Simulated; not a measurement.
# C3O5 at 5 levels of theory: results, times and hardware

C3O5 (SMILES O=C=O.O=C=O.[C-]#[O+]) has 8 atoms, and is taken here as neutral and with spin multiplicity 1. A geometry optimisation at the B3LYP-D4/def2-TZVPP level (248 basis functions) took 1.9 min, on 4 threads of an Intel Xeon Platinum 8259CL (Cascade Lake).

Neighbour distances at the start: C–O 1.14 to 1.18 Å. No bond of normal length joins CO2, CO2 and CO, which come within 3.00 Å. Geometry optimisations, computed with an electronic-structure code.
- PBE-D4 (def2-SVP, 112 functions): 53 s on 4 threads of an Arm Neoverse N1; energy −489.62304 hartree, dipole 0.28 D
- r²SCAN-D4 (def2-TZVPP, 248 functions): 4.3 min on 4 threads of an Intel Xeon Platinum 8259CL (Cascade Lake); energy −490.46346 hartree, dipole 0.35 D
- HF (6-31G*, 120 functions): 2.6 min on 4 threads of an Arm Neoverse N1; energy −488.00967 hartree, dipole 0.27 D
- B3LYP-D4 (def2-TZVPP, 248 functions): 1.9 min on 4 threads of an Intel Xeon Platinum 8259CL (Cascade Lake); energy −490.71121 hartree, dipole 0.16 D
- PBE0-D4 (def2-TZVPP, 248 functions): 6.3 min on 4 threads of an Arm Neoverse V1; energy −490.17104 hartree, dipole 0.18 D

No ratio to PBE-D4/def2-SVP is drawn for r²SCAN-D4/def2-TZVPP, B3LYP-D4/def2-TZVPP or PBE0-D4/def2-TZVPP, since the runs differ in hardware and settings.

The B3LYP-D4/def2-TZVPP run was launched with `dft run input.yaml --threads 4 --pin off --max-ram 10240MiB --backend cpu --events-out ev --progress --plain --runs-dir out`.

Times are wall-clock times, each measured once on a shared host, where other jobs can slow it. The times of the program are those of a development build of December 2026. Unless noted, its times include a search for a lower state from other starts. Results belong to these settings; their convergence is not shown here.
